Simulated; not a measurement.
# How long does HSE06 take for Cd32Te31?

The system is a supercell of composition Cd32Te31 with a charge of +2 per cell. A run at the HSE06 level (63 atoms, 1×1×1 shifted k mesh) took 76 s, on one NVIDIA H100 GPU and 11 threads of an AMD EPYC 7R13 (Zen 3).

Cell: 63 atoms, edges of 12.979 Å, angles of 90°, 34.70 Å³ per atom. Single points with forces, populations, fields on a grid and analysis of states, run with an electronic-structure code. Settings: a 1×1×1 shifted k mesh; no spin polarisation; symmetry off. Hardware for each run: one NVIDIA H100 GPU and 11 threads of an AMD EPYC 7R13 (Zen 3).
- r²SCAN (plane waves to 500 eV with PAW): 10 s; gap 2.17 eV, largest force 0.054 eV/Å
- HSE06 (plane waves to 420 eV with PAW): 76 s; gap 2.57 eV, largest force 0.057 eV/Å

No ratio is drawn from the two times, since the runs differ in settings.

The HSE06 run was launched with `dft run in.yaml --threads 11 --pin off --max-ram 161500MiB --runs-dir r --events-out ev --progress --plain --backend cuda --devices 0, --max-vram 75GiB`.

Times are wall-clock times, each measured once on a shared host, where other jobs can slow it. Other jobs may have used the GPU too. The times of the program are those of a development build of December 2026. Gaps lie between the cell's highest filled and lowest empty level on the k mesh. The results hold for the settings shown, and need not be converged.
